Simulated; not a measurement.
CH2ClNSe at 11 levels of theory: results, times and hardware

CH2ClNSe (SMILES NC(Cl)=[Se]) has 6 atoms, and is taken here as neutral and with spin multiplicity 3, which need not be its ground state. A run at the CCSD(T)/def2-SVP level (88 basis functions) finished in 32 s, on 1 thread of an AMD EPYC 9R45 (Zen 5).

Neighbour distances: C–Se 1.78 Å, C–Cl 1.74 Å, C–N 1.33 Å, N–H 1.01 Å. Single points, computed with an electronic-structure code. Settings: def2-SVP (88 functions); unrestricted. Each run used 1 thread of an AMD EPYC 9R45 (Zen 5).

Method    Energy (hartree)  Correlation energy (hartree)  Wall time  Notes
BLYP      −2955.18565       –                             9.0 s
PBE       −2954.53160       –                             9.0 s
r²SCAN    −2955.10728       –                             20 s
HF        −2952.21674       –                             4.2 s
B3LYP     −2955.23646       –                             13 s
PBE0      −2954.65224       –                             12 s
ωB97M-V   −2955.00140       –                             91 s
PBE-QIDH  −2954.17191       –                             10 s       16 frozen orbitals
MP2       −2952.84161       −0.62487                      4.2 s      16 frozen orbitals
RPA@PBE   −2953.15079       −0.97875                      19 s       16 frozen orbitals
CCSD(T)   −2952.89154       −0.67480                      32 s       16 frozen orbitals

No ratio to PBE is drawn for the higher levels, because of different settings or searches for a lower state. MP2 gives 93 % of the correlation energy of CCSD(T).

The CCSD(T) run was launched with:
    dft run job.yaml --threads 1 --pin off --max-ram 2610MiB --events-out events.jsonl --progress --plain --runs-dir runs

Each time is the wall time of a single run on a host shared with other jobs, which makes it rough. The program was a development build of December 2026, and later builds may differ in speed. Unless noted, its times include a search for a lower state from other starts. The results hold for the settings shown, and need not be converged.
